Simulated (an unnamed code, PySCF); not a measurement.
# The cost of calculations on C5H5ClO

C5H5ClO (SMILES Cc1cc(Cl)co1) has 12 atoms, and is taken here as neutral and with spin multiplicity 1. A run at the CCSD(T)/def2-SVP level (127 basis functions) took 51 s in the unnamed code, on 2 threads of an Intel Xeon at 2.5 GHz (Skylake/Cascade Lake).

Neighbour distances: C–Cl 1.71 Å, C–O 1.34 to 1.35 Å, C–C 1.36 to 1.49 Å, C–H 1.07 to 1.09 Å. TDDFT calculations with polarisability, computed with PySCF 2.14.0 (with in-house routines). Settings: density fitting. Each run used 1 thread of an Arm Neoverse V1.

| Method | Basis | Lowest singlet excitation (eV) | HOMO–LUMO gap (eV) | Notes |
| --- | --- | --- | --- | --- |
| KT3 | pcseg-1 (127 functions) | 5.57 | 4.72 | 1 singlet and 2 triplets; continuum solvent, benzene |
| PBE0 | def2-SVPD (190 functions) | 5.99 | 6.56 | 3 singlets and 5 triplets |

Another geometry was used too. Neighbour distances: C–Cl 1.71 Å, C–O 1.35 Å, C–C 1.36 to 1.48 Å, C–H 1.09 to 1.10 Å. Single points, computed with the unnamed code. Each run used 2 threads of an Intel Xeon at 2.5 GHz (Skylake/Cascade Lake).

| Method | Basis | Energy (hartree) | Correlation energy (hartree) | Wall time | Notes |
| --- | --- | --- | --- | --- | --- |
| MP2 | def2-TZVPP (298 functions) | −727.91813 | −1.22225 | 41 s | 11 frozen orbitals |
| CCSD(T) | def2-SVP (127 functions) | −727.29473 | −1.06023 | 51 s | 11 frozen orbitals |

No ratio is drawn from the two times, since the runs differ in settings.

Neighbour distances: C–Cl 1.71 Å, C–O 1.34 to 1.35 Å, C–C 1.36 to 1.49 Å, C–H 1.07 to 1.09 Å. Single point, run with the unnamed code. Settings: def2-SVP (127 functions); no search from other starts. r²SCAN-D4 took 4.8 s on 2 threads of an Intel Xeon at 2.5 GHz (Skylake/Cascade Lake). Result: energy −728.41986 hartree, HOMO–LUMO gap 5.02 eV.

The CCSD(T)/def2-SVP run was launched with `dft run input.yaml --threads 2 --pin off --max-ram 5220MiB --events-out events.jsonl --progress --plain --runs-dir runs`.

Times are wall-clock times, each measured once on a shared host, where other jobs can slow it. The times of the unnamed code are those of a development build of December 2026. Unless noted, its times include a search for a lower state from other starts. Results belong to these settings; their convergence is not shown here.
